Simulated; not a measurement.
# The cost of calculations on C5H8BClSi

C5H8BClSi (SMILES CC#C[SiH2]C=CBCl) has 16 atoms, and is taken here as neutral and with spin multiplicity 1. A run at the CCSD(T)/def2-SVP level (160 basis functions) took 50 s, on 4 threads of an Arm Neoverse V1. Every run below took under a minute.

Neighbour distances include: B–Cl 1.76 Å, Si–C 1.83 to 1.90 Å, C–C 1.23 to 1.45 Å, B–C 1.54 Å. Single points, computed with an electronic-structure code. Each one ran with 4 threads of an Arm Neoverse V1.
- MP2 (def2-TZVPP, 382 functions; 16 frozen orbitals): 16 s; energy −968.39117 hartree, correlation energy −1.19565 hartree
- CCSD(T) (def2-SVP, 160 functions; 16 frozen orbitals): 50 s; energy −967.77650 hartree, correlation energy −1.07890 hartree

No ratio is drawn from the two times, since the runs differ in settings.

Another geometry was used too. Neighbour distances include: B–Cl 1.70 Å, Si–C 1.84 to 1.89 Å, C–C 1.20 to 1.45 Å, B–C 1.54 Å. Single point, run with an electronic-structure code. Settings: def2-SVP (160 functions); no search from other starts. r²SCAN-D4 took 2.1 s on 4 threads of an Arm Neoverse V1. Result: energy −969.25717 hartree.

The CCSD(T)/def2-SVP run was launched with `dft run input.yaml --threads 4 --pin off --max-ram 7830MiB --events-out events.jsonl --progress --plain --runs-dir runs`.

Times are wall-clock times, each measured once on a shared host, where other jobs can slow it. The times of the program are those of a development build of December 2026. Unless noted, its times include a search for a lower state from other starts. The results hold for the settings shown, and need not be converged.
